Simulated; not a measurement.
How long does CCSD(T) take for C2H3FSi2?

C2H3FSi2 has 8 atoms, and is taken here as neutral and with spin multiplicity 1. A run at the CCSD(T)/def2-SVP level (93 basis functions) needed 9.6 s, on 1 thread of an Arm Neoverse V2. Every run below took under a minute.

Neighbour distances include: Si–Si 2.38 Å, Si–F 1.64 Å, Si–C 1.86 to 1.88 Å, C–C 1.38 Å. Single points, computed with an electronic-structure code. Each run used 1 thread of an Arm Neoverse V2.

Method   Basis                       Energy (hartree)  Correlation energy (hartree)  HOMO–LUMO gap (eV)  Dipole (D)  Wall time  Notes
PBE0     def2-TZVPD (227 functions)  −756.48464        –                             3.89                2.15        15 s       also forces
MP2      def2-TZVPP (219 functions)  −755.63238        −0.77457                      –                   –           12 s       13 frozen orbitals
CCSD(T)  def2-SVP (93 functions)     −755.11105        −0.67721                      –                   –           9.6 s      13 frozen orbitals

No ratio to PBE0/def2-TZVPD is drawn for MP2/def2-TZVPP or CCSD(T)/def2-SVP, since the runs differ in settings.

Another geometry was used too. Neighbour distances include: Si–Si 2.35 Å, Si–F 1.65 Å, Si–C 1.91 to 1.92 Å, C–C 1.34 Å. Single point, computed with an electronic-structure code. Settings: def2-SVP (93 functions); no search from other starts. r²SCAN-D4 took 3.6 s on 1 thread of an Arm Neoverse V2. Result: energy −756.33177 hartree.

The CCSD(T)/def2-SVP run was launched with:
    dft run input.yaml --threads 1 --pin off --max-ram 2610MiB --events-out events.jsonl --progress --plain --runs-dir runs

Each time is the wall time of a single run on a host shared with other jobs, which makes it rough. The program was a development build of December 2026, and later builds may differ in speed. Unless noted, its times include a search for a lower state from other starts. Results belong to these settings; their convergence is not shown here.
